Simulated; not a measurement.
# What HF and r²SCAN cost for C5H7NOSi

C5H7NOSi (SMILES NC1=C[SiH2]C(C=O)=C1) has 15 atoms, and is taken here as neutral and with spin multiplicity 1. A run at the r²SCAN-D4/def2-SVP level (151 basis functions) finished in 4.8 s, on 2 threads of an Arm Neoverse V2.

Neighbour distances include: Si–C 1.87 to 1.89 Å, C–O 1.21 Å, C–N 1.37 Å, C–C 1.35 to 1.45 Å. Single points, run with an electronic-structure code. Each one ran with 2 threads of an Arm Neoverse V2.
- r²SCAN-D4 (def2-SVP, 151 functions; no search from other starts): 4.8 s; energy −613.63726 hartree, HOMO–LUMO gap 2.28 eV
- HF (STO-3G, 51 functions): 0.38 s; energy −604.20295 hartree

No ratio is drawn from the two times, since the runs differ in settings.

The r²SCAN-D4/def2-SVP run was launched with `dft run input.yaml --threads 2 --pin off --max-ram 5220MiB --events-out events.jsonl --progress --plain --runs-dir runs`.

Each time is the wall time of a single run on a host shared with other jobs, which makes it rough. The times of the program are those of a development build of December 2026. Unless noted, its times include a search for a lower state from other starts. The results hold for the settings shown, and need not be converged.
